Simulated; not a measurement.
# The cost of calculations on C4H9NO2

C4H9NO2 (SMILES COC1(N)CCO1) has 16 atoms, and is taken here as neutral and with spin multiplicity 1. A run at the CCSD(T)/def2-SVP level (143 basis functions) took 37 s, on 2 threads of an Intel Xeon Platinum 8488C (Sapphire Rapids). Every run below took under a minute.

Neighbour distances include: C–O 1.40 to 1.44 Å, C–N 1.43 Å, C–C 1.53 to 1.55 Å, N–H 1.02 Å. Single points, computed with an electronic-structure code. Each run used 2 threads of an Intel Xeon Platinum 8488C (Sapphire Rapids).

| Method | Basis | Energy (hartree) | Correlation energy (hartree) | Wall time | Notes |
| --- | --- | --- | --- | --- | --- |
| MP2 | def2-TZVPP (343 functions) | −362.34773 | −1.36034 | 13 s | 7 frozen orbitals |
| CCSD(T) | def2-SVP (143 functions) | −361.75431 | −1.18527 | 37 s | 7 frozen orbitals |

No cost ratio is given, since the runs differ in settings.

Another geometry was used too. Neighbour distances include: C–O 1.40 to 1.43 Å, C–N 1.43 Å, C–C 1.53 to 1.55 Å, N–H 1.01 Å. Single point, run with an electronic-structure code. Settings: def2-SVP (143 functions); no search from other starts. r²SCAN-D4 took 1.7 s on 2 threads of an Intel Xeon Platinum 8488C (Sapphire Rapids). Result: energy −362.52927 hartree, HOMO–LUMO gap 7.62 eV.

The CCSD(T)/def2-SVP run was launched with `dft run input.yaml --threads 2 --pin off --max-ram 5220MiB --events-out events.jsonl --progress --plain --runs-dir runs`.

Each time is the wall time of a single run on a shared host, where other jobs can slow it. The times of the program are those of a development build of December 2026. Unless noted, its times include a search for a lower state from other starts. Results belong to these settings; their convergence is not shown here.
